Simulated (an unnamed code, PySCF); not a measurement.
# The cost of calculations on GaHOBrF

GaHOBrF (SMILES [OH][Ga]([F])[Br]) has 5 atoms, and is taken here as neutral and with spin multiplicity 1. A run at the CCSD(T)/def2-QZVPP level (322 basis functions) needed 14 s in the unnamed code, on one NVIDIA H100 GPU and 2 threads of an AMD EPYC 7R13 (Zen 3).

Neighbour distances: Ga–Br 2.24 Å, Ga–F 1.74 Å, Ga–O 1.76 Å, O–H 0.96 Å. Single points, run with the unnamed code.

| Method | Basis | Energy (hartree) | Correlation energy (hartree) | HOMO–LUMO gap (eV) | Dipole (D) | Wall time | Hardware | Notes |
| --- | --- | --- | --- | --- | --- | --- | --- | --- |
| PBE-D4 | def2-TZVPP (172 functions) | −4674.04543 | – | 5.05 | 0.97 | 2.1 s | 2 threads, AMD EPYC 7R13 (Zen 3) | also forces |
| r²SCAN-D4 | def2-TZVPP (172 functions) | −4674.79412 | – | 5.71 | 0.99 | 4.0 s | 2 threads, AMD EPYC 7R13 (Zen 3) | also forces |
| B3LYP-D4 | def2-TZVPP (172 functions) | −4674.97523 | – | 6.70 | 0.93 | 3.8 s | 2 threads, AMD EPYC 7R13 (Zen 3) | also forces |
| PBE0-D4 | def2-TZVPP (172 functions) | −4674.17008 | – | 7.35 | – | 2.9 s | 2 threads, AMD EPYC 7R13 (Zen 3) |  |
| ωB97M-V | def2-TZVPP (172 functions) | −4674.60304 | – | 11.49 | 0.95 | 9.5 s | 2 threads, AMD EPYC 7R13 (Zen 3) | also forces |
| B2PLYP | def2-TZVPP (172 functions) | −4674.05132 | – | – | – | 4.4 s | 2 threads, AMD EPYC 7R13 (Zen 3) | 20 frozen orbitals |
| CCSD(T) | def2-TZVPP (172 functions) | −4671.78624 | −1.01463 | – | – | 10 s | 1 × NVIDIA H100 + 2 threads, AMD EPYC 7R13 (Zen 3) | 20 frozen orbitals |
| CCSD(T) | def2-QZVPP (322 functions) | −4672.45911 | −1.58911 | – | – | 14 s | 1 × NVIDIA H100 + 2 threads, AMD EPYC 7R13 (Zen 3) | 20 frozen orbitals |

At the same numerical settings on the same kind of machine, r²SCAN-D4/def2-TZVPP took about 1.9 times as long as PBE-D4/def2-TZVPP, and ωB97M-V/def2-TZVPP about 4.6 times. No ratio to PBE-D4/def2-TZVPP is drawn for some of the others, since the runs differ in hardware or settings.

Another geometry was used too. Neighbour distances: Ga–Br 2.26 Å, Ga–F 1.73 Å, Ga–O 1.76 Å, O–H 0.96 Å. Single points, computed with PySCF 2.14.0. Each one ran with 1 thread of an Intel Xeon at 2.5 GHz (Skylake/Cascade Lake).

| Method | Basis | Energy (hartree) | Correlation energy (hartree) | HOMO–LUMO gap (eV) | Dipole (D) | Notes |
| --- | --- | --- | --- | --- | --- | --- |
| SVWN5 | 6-31G (74 functions) | −4666.29103 | – | 4.67 | 2.73 | also forces |
| r²SCAN | 6-31G* (94 functions) | −4674.09146 | – | 5.59 | 2.35 | also forces |
| B3LYP | 6-31G* (94 functions) | −4674.27489 | – | 6.59 | 2.37 | also forces |
| CCSD(T) | 6-311G** (130 functions) | −4671.55927 | −0.91666 | – | – | 20 frozen orbitals |

The CCSD(T)/def2-QZVPP run was launched with `dft run in.yaml --threads 2 --pin off --events-out ev --progress --plain --max-ram 32768MiB --backend cuda --devices 0, --max-vram 18GiB`.

Each time is the wall time of a single run on a host shared with other jobs, which makes it rough. Other jobs may have used the GPU too. The unnamed code was a development build of December 2026, and later builds may differ in speed. Unless noted, its times include a search for a lower state from other starts. The results hold for the settings shown, and need not be converged.
